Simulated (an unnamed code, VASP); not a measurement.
# CaB15N15 at 3 levels of theory: results, times and hardware

The system is a supercell of composition CaB15N15 with a charge of +2 per cell. A run at the HSE06 level (31 atoms, 1×1×1 shifted k mesh) finished in 6.2 s in the unnamed code, on 8 threads of an Arm Neoverse V2, building on an earlier run.

Cell: 31 atoms, edges of 6.277 Å, angles of 109.5°, 6.14 Å³ per atom. Single points with forces, computed with the unnamed code. Settings: a 1×1×1 shifted k mesh; no spin polarisation. Hardware for each run: 8 threads of an Arm Neoverse V2.

| Method | Basis | Gap (eV) | Largest force (eV/Å) | Wall time | Notes |
| --- | --- | --- | --- | --- | --- |
| PBE | PAW (an earlier set), 550 eV | 2.47 | 0.007 | 1.2 s |  |
| r²SCAN | PAW (an earlier set), 500 eV | 3.00 | 0.187 | 1.7 s |  |
| HSE06 | PAW (an earlier set), 420 eV | 3.93 | 0.175 | 6.2 s | started from an earlier run; also populations and analysis of states |

No ratio to PBE is drawn for r²SCAN or HSE06, since the runs differ in settings.

The cell is the same as above. Single points with forces and stress, run with VASP 6.6.1. Settings: a 1×1×1 shifted k mesh; no spin polarisation.

| Method | Basis | Largest force (eV/Å) | Hardware | Notes |
| --- | --- | --- | --- | --- |
| PBE | PAW (B, Ca_sv, N), 520 eV | 0.105 | 1 MPI rank, Intel Xeon Platinum 8259CL (Cascade Lake) |  |
| r²SCAN | PAW (B, Ca_sv, N), 580 eV | 0.175 | 1 MPI rank, Intel Xeon Platinum 8481C (Sapphire Rapids) |  |
| HSE06 | PAW (B, Ca_sv, N), 520 eV | 0.191 | 1 MPI rank, Intel Xeon Platinum 8259CL (Cascade Lake) | PRECFOCK = Fast |

The HSE06 (unnamed code) run was launched with `dft run input.yaml --threads 8 --pin off --max-ram 19783MiB --backend cpu --events-out ev --progress --plain --runs-dir out`.

Times are wall-clock times, each measured once on a host shared with other jobs, which makes it rough. The unnamed code was a development build of December 2026, and later builds may differ in speed. Gaps lie between the cell's highest filled and lowest empty level on the k mesh. The 1×1×1 mesh is coarse, and a denser one would cost more. Results belong to these settings; their convergence is not shown here.
